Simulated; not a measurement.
The cost of calculations on Au11

The system is a slab of composition Au11. A run at the r²SCAN level (11 atoms, 8×11×1 k mesh) needed 82 s, on 4 threads of an Arm Neoverse V1. Every run below took under five minutes.

Starting cell: 11 atoms, edges of 4.157, 2.939 and 30.697 Å, angles of 90°. Relaxation of the atoms, run with an electronic-structure code. Settings: plane waves to 420 eV with PAW (an earlier set); an 8×11×1 k mesh; no spin polarisation. PBE took 2.4 min on 4 threads of an Arm Neoverse V1. Result: no gap.

Another structure of this composition: 11 atoms, edges of 4.124, 2.916 and 30.580 Å, angles of 90°. Single point with forces, computed with an electronic-structure code. Settings: plane waves to 500 eV with PAW (an earlier set); an 8×11×1 k mesh; no spin polarisation. r²SCAN took 82 s on 4 threads of an Arm Neoverse V1. Result: no gap, largest force 0.464 eV/Å.

The r²SCAN run was launched with:
    dft run input.yaml --threads 4 --pin off --max-ram 10240MiB --backend cpu --events-out ev --progress --plain --runs-dir out

Each time is the wall time of a single run on a shared host, where other jobs can slow it. The program was a development build of December 2026, and later builds may differ in speed. The results hold for the settings shown, and need not be converged.
